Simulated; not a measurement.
# Timings for BSiH4Br: PBE, CCSD(T) and more

BSiH4Br has 7 atoms, and is taken here as neutral and with spin multiplicity 1. A run at the CCSD(T)/def2-TZVPP level (177 basis functions) finished in 65 s, on 2 threads of an Intel Xeon Platinum 8175M (Skylake).

Neighbour distances include: B–Br 1.97 Å, B–Si 1.92 Å, Br–H 1.58 Å, Si–H 1.53 Å. Single points, run with an electronic-structure code. Settings: def2-TZVPP (177 functions). Hardware for each run: 2 threads of an Intel Xeon Platinum 8175M (Skylake).

| Method | Energy (hartree) | Correlation energy (hartree) | HOMO–LUMO gap (eV) | Wall time | Notes |
| --- | --- | --- | --- | --- | --- |
| PBE-D4 | −2890.10391 | – | – | 3.2 s |  |
| r²SCAN-D4 | −2890.60610 | – | – | 4.7 s |  |
| B3LYP-D4 | −2890.72805 | – | – | 3.7 s |  |
| PBE0-D4 | −2890.20646 | – | 3.38 | 4.6 s |  |
| ωB97M-V | −2890.45129 | – | – | 12 s |  |
| CCSD(T) | −2888.68427 | −0.62925 | – | 65 s | 15 frozen orbitals |

With matching settings and hardware, r²SCAN-D4 took about 1.5 times as long as PBE-D4, ωB97M-V about 3.7 times and CCSD(T) about 20 times.

The CCSD(T) run was launched with `dft run in.yaml --threads 2 --pin off --events-out ev --progress --plain --max-ram 4352MiB`.

Each time is the wall time of a single run on a host shared with other jobs, which makes it rough. The times of the program are those of a development build of December 2026. Unless noted, its times include a search for a lower state from other starts. The results hold for the settings shown, and need not be converged.
